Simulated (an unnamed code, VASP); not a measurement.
# Sn9Ge15 at 2 levels of theory: results, times and hardware

The system is an interface cell of composition Sn9Ge15. A run at the HSE06 level (24 atoms, 4×4×1 k mesh) needed 42 s in the unnamed code, on one NVIDIA GB300 GPU and 8 threads of an Arm Neoverse V2.

Cell: 24 atoms, edges of 4.624, 4.624 and 40.285 Å, angles of 90°, 90° and 120°. Single point with forces, populations and analysis of states, run with the unnamed code. Settings: plane waves to 420 eV with PAW; a 4×4×1 k mesh; no spin polarisation. HSE06 took 42 s on one NVIDIA GB300 GPU and 8 threads of an Arm Neoverse V2. Result: gap 0.05 eV, largest force 0.114 eV/Å.

Another structure of this composition: 24 atoms, edges of 4.624, 4.624 and 38.542 Å, angles of 90°, 90° and 120°. Single point with forces, stress and fields on a grid, computed with VASP 6.6.1. Settings: plane waves to 410 eV with PAW (Ge_d, Sn_d); a 6×6×1 k mesh; no spin polarisation. PBEsol result: no gap, largest force 7.262 eV/Å.

The forces show that the atoms are well away from equilibrium.

The HSE06 run was launched with `dft run in.yaml --threads 8 --pin off --max-ram 118750MiB --runs-dir r --events-out ev --progress --plain --backend cuda --devices 0,`.

Times are wall-clock times, each measured once on a host shared with other jobs, which makes it rough. Other jobs may have used the GPU too. The unnamed code was a development build of December 2026, and later builds may differ in speed. Gaps lie between the cell's highest filled and lowest empty level on the k mesh. Results belong to these settings; their convergence is not shown here.
